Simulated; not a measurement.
# The cost of calculations on AlSi3

AlSi3 has 4 atoms, and is taken here with a charge of +1 and with spin multiplicity 1. A run at the CCSD(T)/def2-TZVPP level (168 basis functions) took 9.5 s, on 4 threads of an Arm Neoverse V1, building on an earlier run. Every run below took under ten seconds.

Neighbour distances: Si–Si 2.23 Å, Al–Si 2.42 Å. Single points, computed with an electronic-structure code. Settings: no search from other starts. Each one ran with 4 threads of an Arm Neoverse V1.

| Method | Basis | Energy (hartree) | Correlation energy (hartree) | HOMO–LUMO gap (eV) | Wall time | Notes |
| --- | --- | --- | --- | --- | --- | --- |
| BLYP-D4 | def2-TZVP (148 functions) | −1110.64687 | – | 1.72 | 1.2 s | started from an earlier run |
| PBE-D4 | def2-TZVP (148 functions) | −1110.05769 | – | 1.78 | 1.2 s | started from an earlier run |
| r²SCAN-D4 | def2-TZVP (148 functions) | −1110.49601 | – | 1.96 | 2.9 s | started from an earlier run |
| HF | 6-31G (52 functions) | −1108.18545 | – | 6.52 | 0.20 s |  |
| BHLYP-D4 | def2-TZVP (148 functions) | −1110.59330 | – | 4.36 | 1.8 s | started from an earlier run |
| PBE0-D4 | def2-TZVP (148 functions) | −1110.13203 | – | 3.11 | 1.6 s | started from an earlier run |
| r²SCAN0-D4 | def2-TZVP (148 functions) | −1110.46566 | – | 3.23 | 3.3 s | started from an earlier run |
| B2PLYP | def2-TZVP (148 functions) | −1110.13148 | – | – | 3.2 s | 20 frozen orbitals; started from an earlier run |
| MP2 | def2-TZVP (148 functions) | −1108.77476 | −0.40129 | – | 1.3 s | 20 frozen orbitals; started from an earlier run |
| RPA@PBE | def2-TZVP (148 functions) | −1108.98897 | −0.65845 | – | 2.4 s | 20 frozen orbitals; started from an earlier run |
| CCSD(T) | def2-TZVPP (168 functions) | −1108.82405 | −0.45043 | – | 9.5 s | 20 frozen orbitals; started from an earlier run |

No ratio to PBE-D4/def2-TZVP is drawn for the higher levels, because of different settings or a start from an earlier run.

The CCSD(T)/def2-TZVPP run was launched with `dft run in.yaml --threads 4 --pin off --events-out ev --progress --plain --max-ram 3916MiB`.

Each time is the wall time of a single run on a host shared with other jobs, which makes it rough. The program was a development build of December 2026, and later builds may differ in speed. Results belong to these settings; their convergence is not shown here.
